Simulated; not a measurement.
# What PBE and r²SCAN cost for Li3AgCl4

The system is a crystal of composition Li3AgCl4. A run at the r²SCAN level (8 atoms, 6×6×6 k mesh) took 15 s, on 2 threads of an Arm Neoverse V1. Every run below took under a minute.

Cell: 8 atoms, space group Pm-3m, edges of 5.310 Å, angles of 90°, 18.71 Å³ per atom. Single points with forces, stress and bands on a path, computed with an electronic-structure code. Settings: a 6×6×6 k mesh; no spin polarisation. Each run used 2 threads of an Arm Neoverse V1.

| Method | Basis | Gap (eV) | Pressure (GPa) | Wall time |
| --- | --- | --- | --- | --- |
| PBE | PAW, 420 eV | 1.71 | 0.9 | 7.5 s |
| r²SCAN | PAW, 500 eV | 2.34 | 0.0 | 15 s |

No ratio is drawn from the two times, since the runs differ in settings.

The r²SCAN run was launched with `dft run input.yaml --threads 2 --pin off --max-ram 3686MiB --backend cpu --events-out ev --progress --plain --runs-dir out`.

Times are wall-clock times, each measured once on a shared host, where other jobs can slow it. The program was a development build of December 2026, and later builds may differ in speed. Gaps are read on the k mesh, which can miss the band edges. Results belong to these settings; their convergence is not shown here.
